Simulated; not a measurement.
# Timings for GaN: PBE, HSE06 and more

The system is a periodic cell of composition GaN. A run at the HSE06 level (32 atoms, 1×1×1 shifted k mesh) took 34 s, on 8 threads of an AMD EPYC 7R43 (Zen 3).

Cell: 32 atoms, space group P6_3mc, edges of 6.437, 6.437 and 10.487 Å, angles of 90°, 90° and 120°, 11.76 Å³ per atom. Single points with forces, run with an electronic-structure code. Settings: no spin polarisation.

| Method | Basis | k mesh | Gap (eV) | Pressure (GPa) | Largest force (eV/Å) | Wall time | Hardware | Notes |
| --- | --- | --- | --- | --- | --- | --- | --- | --- |
| LDA | PAW (an earlier set), 420 eV | 1×1×1 shifted | 4.47 | −11.8 | 0.088 | 1.4 s | 8 threads, AMD EPYC 7R43 (Zen 3) | also stress |
| PBE | PAW (an earlier set), 420 eV | 1×1×1 shifted | 4.50 | – | 0.087 | 1.4 s | 8 threads, AMD EPYC 7R43 (Zen 3) |  |
| r²SCAN | PAW (an earlier set), 500 eV | 1×1×1 shifted | 5.00 | −6.9 | 0.088 | 2.6 s | 8 threads, AMD EPYC 7R43 (Zen 3) | also stress |
| HSE06 | PAW (an earlier set), 420 eV | 1×1×1 shifted | 5.98 | −7.0 | 0.085 | 34 s | 8 threads, AMD EPYC 7R43 (Zen 3) | also stress |
| HSE06 | PAW (an earlier set), 420 eV | 1×1×1 shifted | 5.98 | −7.0 | 0.085 | 27 s | 1 × NVIDIA H100 + 2 threads, AMD EPYC 7R13 (Zen 3) | also stress |
| PBE0 | PAW (an earlier set), 420 eV | 1×1×1 | 3.68 | −4.6 | 0.131 | 21 s | 8 threads, Intel Xeon Platinum 8259CL (Cascade Lake) | also stress |

At the same numerical settings on the same kind of machine, HSE06 (CPU) took about 25 times as long as LDA. No ratio to LDA is drawn for r²SCAN, HSE06 (GPU) or PBE0, since the runs differ in hardware or settings. From PBE to HSE06 (CPU) the gap goes from 4.50 to 5.98 eV. At one k point in this cell, the results of HSE06 (CPU) and HSE06 (GPU) may be off.

The HSE06 (CPU) run was launched with `dft run input.yaml --threads 8 --pin off --max-ram 18841MiB --backend cpu --events-out ev --progress --plain --runs-dir out`.

Each time is the wall time of a single run on a host shared with other jobs, which makes it rough. Other jobs may have used the GPU too. The program was a development build of December 2026, and later builds may differ in speed. Gaps are read on the k mesh, which can miss the band edges. The 1×1×1 mesh is coarse, and a denser one would cost more. Results belong to these settings; their convergence is not shown here.
